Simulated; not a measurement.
Timings for HfH2O: PBE, CCSDT(Q) and more

HfH2O has 4 atoms, and is taken here as neutral and with spin multiplicity 7, which need not be its ground state. A run at the CCSDT(Q)/def2-TZVPP level (115 basis functions) needed 85 s, on one NVIDIA H100 GPU and 2 threads of an AMD EPYC 7R13 (Zen 3). Every run below took under five minutes.

Neighbour distances: Hf–O 2.43 Å, O–H 0.96 Å. Single points, computed with an electronic-structure code. Settings: unrestricted; core potential.

Method    Basis                       Energy (hartree)  Correlation energy (hartree)  Wall time  Hardware                                            Notes
BLYP      def2-SVP (56 functions)     −123.84279        –                             18 s       1 thread, Arm Neoverse V1
PBE       def2-SVP (56 functions)     −123.82352        –                             19 s       1 thread, Arm Neoverse V1
r²SCAN    def2-SVP (56 functions)     −123.88060        –                             46 s       1 thread, Arm Neoverse V1
HF        def2-SVP (56 functions)     −123.02610        –                             3.6 s      1 thread, Arm Neoverse V1
B3LYP     def2-SVP (56 functions)     −123.89820        –                             10 s       1 thread, Arm Neoverse V1
PBE0      def2-SVP (56 functions)     −123.79479        –                             11 s       1 thread, Arm Neoverse V1
ωB97M-V   def2-SVP (56 functions)     −123.75775        –                             48 s       1 thread, Arm Neoverse V1
B2PLYP    def2-SVP (56 functions)     −123.62817        –                             32 s       1 thread, Arm Neoverse V1                           5 frozen orbitals
RPA@PBE   def2-SVP (56 functions)     −123.38069        −0.37183                      21 s       1 thread, Arm Neoverse V1                           5 frozen orbitals
CCSD(T)   def2-SVP (56 functions)     −123.24240        −0.21631                      45 s       1 thread, Arm Neoverse V1                           5 frozen orbitals
CCSDT(Q)  def2-SVP (56 functions)     −123.24335        −0.21725                      2.7 min    1 thread, Arm Neoverse V1                           5 frozen orbitals
CCSDT(Q)  def2-TZVPP (115 functions)  −123.41805        −0.28189                      85 s       1 × NVIDIA H100 + 2 threads, AMD EPYC 7R13 (Zen 3)  5 frozen orbitals

No ratio to PBE/def2-SVP is drawn for the higher levels, because of different hardware or settings or searches for a lower state. CCSDT(Q)/def2-SVP lies 0.95 millihartree below CCSD(T)/def2-SVP.

The CCSDT(Q)/def2-TZVPP run was launched with:
    dft run in.yaml --threads 2 --pin off --events-out ev --progress --plain --max-ram 24576MiB --backend cuda --devices 0, --max-vram 18GiB

Times are wall-clock times, each measured once on a host shared with other jobs, which makes it rough. Other jobs may have used the GPU too. The times of the program are those of a development build of December 2026. Unless noted, its times include a search for a lower state from other starts. Results belong to these settings; their convergence is not shown here.
